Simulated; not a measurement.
# How long does CCSD(T) take for C4H6BFGe?

C4H6BFGe (SMILES FB1C=C[C]([GeH3])=C1) has 13 atoms, and is taken here as neutral and with spin multiplicity 1. A run at the CCSD(T)/def2-SVP level (146 basis functions) took 95 s, on 2 threads of an Arm Neoverse V1. Every run below took under five minutes.

Neighbour distances include: Ge–C 1.94 Å, B–F 1.32 Å, C–C 1.34 to 1.52 Å, B–C 1.58 Å. Single points, computed with an electronic-structure code. Each run used 2 threads of an Arm Neoverse V1.

| Method | Basis | Energy (hartree) | Correlation energy (hartree) | Wall time | Notes |
| --- | --- | --- | --- | --- | --- |
| MP2 | def2-TZVPP (318 functions) | −2355.79573 | −1.21952 | 27 s | 15 frozen orbitals |
| CCSD(T) | def2-SVP (146 functions) | −2355.08085 | −1.08838 | 95 s | 15 frozen orbitals |

No cost ratio is given, since the runs differ in settings.

Another geometry was used too. Neighbour distances include: Ge–C 1.94 Å, B–F 1.31 Å, C–C 1.34 to 1.49 Å, B–C 1.58 Å. Single point, computed with an electronic-structure code. Settings: def2-SVP (146 functions); no search from other starts. r²SCAN-D4 took 4.8 s on 2 threads of an Arm Neoverse V1. Result: energy −2357.10172 hartree, HOMO–LUMO gap 2.39 eV.

The CCSD(T)/def2-SVP run was launched with `dft run input.yaml --threads 2 --pin off --max-ram 5220MiB --events-out events.jsonl --progress --plain --runs-dir runs`.

Times are wall-clock times, each measured once on a shared host, where other jobs can slow it. The times of the program are those of a development build of December 2026. Unless noted, its times include a search for a lower state from other starts. Results belong to these settings; their convergence is not shown here.
